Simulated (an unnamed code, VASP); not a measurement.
# Timings for Al36CN35: PBE, HSE06 and more

The system is a supercell of composition Al36CN35 with a charge of −1 per cell. A run at the HSE06 level (72 atoms, 1×1×1 shifted k mesh) finished in 51 s in the unnamed code, on 8 threads of an Intel Xeon Platinum 8488C (Sapphire Rapids), building on an earlier run. Every run below took under five minutes.

Cell: 72 atoms, edges of 9.389, 9.389 and 10.035 Å, angles of 90°, 90° and 120°, 10.64 Å³ per atom. Single points with forces, computed with the unnamed code. Settings: no spin polarisation. Hardware for each run: 8 threads of an Intel Xeon Platinum 8488C (Sapphire Rapids).
- PBE (plane waves to 420 eV with PAW (an earlier set); 2×2×2 shifted mesh; started from an earlier run; also populations and analysis of states): 14 s; gap 4.00 eV, largest force 0.067 eV/Å
- r²SCAN (plane waves to 500 eV with PAW (an earlier set); 1×1×1 shifted mesh): 6.3 s; gap 5.09 eV, largest force 0.032 eV/Å
- HSE06 (plane waves to 420 eV with PAW (an earlier set); 1×1×1 shifted mesh; started from an earlier run; also populations and analysis of states): 51 s; gap 5.73 eV, largest force 0.043 eV/Å

No ratio to PBE is drawn for r²SCAN or HSE06, since the runs differ in settings.

Another structure of this composition: 72 atoms, edges of 9.391, 9.391 and 10.036 Å, angles of 90°, 90° and 120°, 10.65 Å³ per atom. Single point with forces and stress, run with VASP 6.6.1. Settings: plane waves to 520 eV with PAW (Al, C, N); a 1×1×1 k mesh; no spin polarisation; HSE06 (PRECFOCK = Fast) on one NVIDIA H100 GPU and 1 MPI rank on an AMD EPYC 7R13 (Zen 3). Result: largest force 0.111 eV/Å.

The HSE06 (unnamed code) run was launched with `dft run input.yaml --threads 8 --pin off --max-ram 19783MiB --backend cpu --events-out ev --progress --plain --runs-dir out`.

Each time is the wall time of a single run on a host shared with other jobs, which makes it rough. The unnamed code was a development build of December 2026, and later builds may differ in speed. Gaps lie between the cell's highest filled and lowest empty level on the k mesh. The 1×1×1 mesh is coarse, and a denser one would cost more. Results belong to these settings; their convergence is not shown here.
